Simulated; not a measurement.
The cost of calculations on C2H6GeO2Si

C2H6GeO2Si (SMILES O=C[SiH]([GeH3])C=O) has 12 atoms, and is taken here as neutral and with spin multiplicity 1. A run at the CCSD(T)/def2-SVP level (136 basis functions) finished in 14 s, on 2 threads of an Intel Xeon 6975P-C (Granite Rapids).

Neighbour distances include: Ge–Si 2.38 Å, Si–C 1.96 Å, C–O 1.22 Å, Ge–H 1.55 Å. Single points, computed with an electronic-structure code. Each run used 2 threads of an Intel Xeon 6975P-C (Granite Rapids).

Method   Basis                       Energy (hartree)  Correlation energy (hartree)  Wall time  Notes
MP2      def2-TZVPP (298 functions)  −2594.45493       −1.15018                      9.0 s      18 frozen orbitals
CCSD(T)  def2-SVP (136 functions)    −2593.69167       −1.02680                      14 s       18 frozen orbitals

No cost ratio is given, since the runs differ in settings.

Another geometry was used too. Neighbour distances include: Ge–Si 2.35 Å, Si–C 1.92 Å, C–O 1.20 to 1.21 Å, Ge–H 1.49 to 1.50 Å. Single point, run with an electronic-structure code. Settings: def2-SVP (136 functions); no search from other starts. r²SCAN-D4 took 1.6 s on 2 threads of an Intel Xeon 6975P-C (Granite Rapids). Result: energy −2596.02695 hartree, HOMO–LUMO gap 2.70 eV.

The CCSD(T)/def2-SVP run was launched with:
    dft run input.yaml --threads 2 --pin off --max-ram 5220MiB --events-out events.jsonl --progress --plain --runs-dir runs

Times are wall-clock times, each measured once on a shared host, where other jobs can slow it. The times of the program are those of a development build of December 2026. Unless noted, its times include a search for a lower state from other starts. The results hold for the settings shown, and need not be converged.
